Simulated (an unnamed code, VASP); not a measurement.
# The cost of calculations on ZnF2

The system is a crystal of composition ZnF2. A run at the G₀W₀@LDA level (3 atoms, 6×6×6 k mesh) finished in 4.9 min in VASP, with 1 MPI rank on an Intel Xeon Platinum 8488C (Sapphire Rapids).

Cell: 3 atoms, space group Fm-3m, edges of 3.525 Å, angles of 60°, 10.33 Å³ per atom. Single points, computed with VASP 6.6.1. Settings: no spin polarisation.

| Method | Basis | k mesh | Gap (eV) | Pressure (GPa) | Wall time | Hardware | Notes |
| --- | --- | --- | --- | --- | --- | --- | --- |
| PBE | PAW (F, Zn), 520 eV | 6×6×6 | 3.53 | 7.7 | 21 s | 1 MPI rank, Intel Xeon Platinum 8375C (Ice Lake) |  |
| r²SCAN | PAW (F, Zn), 660 eV | 6×6×6 | 4.28 | 0.3 | 31 s | 1 MPI rank, Intel Xeon 6975P-C (Granite Rapids) |  |
| HF | PAW (F, Zn), 520 eV | 6×6×6 | 16.48 | 5.0 | 70 min | 1 MPI rank, Intel Xeon Platinum 8488C (Sapphire Rapids) |  |
| HSE06 | PAW (F, Zn), 520 eV | 4×4×4 | 5.84 | 3.1 | 15 min | 1 MPI rank, Intel Xeon Platinum 8375C (Ice Lake) |  |
| G₀W₀@LDA | PAW (F_GW, Zn_GW), 500 eV | 6×6×6 | 6.96 | – | 4.9 min | 1 MPI rank, Intel Xeon Platinum 8488C (Sapphire Rapids) | 43 bands; screening to 60 eV; PRECFOCK = Fast |
| G₀W₀@PBEsol | PAW (F_GW, Zn_GW), 500 eV | 4×4×4 | 6.52 | – | 1.7 min | 1 MPI rank, Intel Xeon Platinum 8375C (Ice Lake) | 43 bands; screening to 200 eV; PRECFOCK = Fast |
| G₀W₀@r²SCAN | PAW (F_GW, Zn_GW), 500 eV | 4×4×4 | 7.23 | – | 2.1 min | 1 MPI rank, Intel Xeon Platinum 8375C (Ice Lake) | 94 bands; screening to 60 eV; PRECFOCK = Fast |

No ratio to PBE is drawn for the higher levels, since the runs differ in hardware or settings. The 6.96 eV of G₀W₀@LDA is a quasiparticle gap; its starting point has 3.35 eV. The times of r²SCAN, HF and HSE06 include a first step with PBE, which took 6.9 s, 11 s and 16 s. Of the 2.1 min for G₀W₀@r²SCAN, the GW step itself took 66 s. A busy host probably lengthened the run of HF.

The cell is the same as above. Single points with forces and stress, run with the unnamed code. Settings: no spin polarisation.

| Method | Basis | k mesh | Gap (eV) | Pressure (GPa) | Notes |
| --- | --- | --- | --- | --- | --- |
| PBE | PAW, 420 eV | 6×6×6 | 3.58 | 7.3 |  |
| r²SCAN | PAW, 500 eV | 8×8×8 | 4.30 | 0.0 | also bands on a path |
| HF | PAW, 420 eV | 6×6×6 | 16.62 | 3.5 | also bands on a path |
| HSE06 | PAW, 420 eV | 6×6×6 | 5.94 | 2.3 | also bands on a path |

At the same numerical settings on the same kind of machine, HSE06 took about as long as HF. From PBE to HSE06 the gap goes from 3.58 to 5.94 eV.

The starting cell is the same as above. Relaxation of cell and atoms, run with the unnamed code. Settings: plane waves to 420 eV with PAW; a 6×6×6 k mesh; no spin polarisation. HSE06 result: relaxed volume 10.50 Å³/atom, gap 5.84 eV.

Starting cell: 3 atoms, space group Fm-3m, edges of 3.591 Å, angles of 60°, 10.91 Å³ per atom. Relaxations of cell and atoms, computed with VASP 6.6.1. Settings: an 8×8×8 k mesh; no spin polarisation. Each one ran with 1 MPI rank on an AMD EPYC 9R14 (Zen 4).

| Method | Basis | Relaxed volume (Å³/atom) | Gap (eV) | Wall time |
| --- | --- | --- | --- | --- |
| PBEsol | PAW (F, Zn), 600 eV | 10.38 | 3.33 | 35 s |
| r²SCAN | PAW (F, Zn), 660 eV | 10.35 | 4.25 | 4.7 min |

No ratio is drawn from the two times, since the runs differ in settings. The time of r²SCAN includes a first relaxation with PBE, which took 30 s.

Each step of the G₀W₀@LDA run was launched with `mpirun -np 1 vasp_std > vasp.out`.

Each time is the wall time of a single run on a shared host, where other jobs can slow it. Gaps are read on the k mesh, which can miss the band edges. The results hold for the settings shown, and need not be converged.
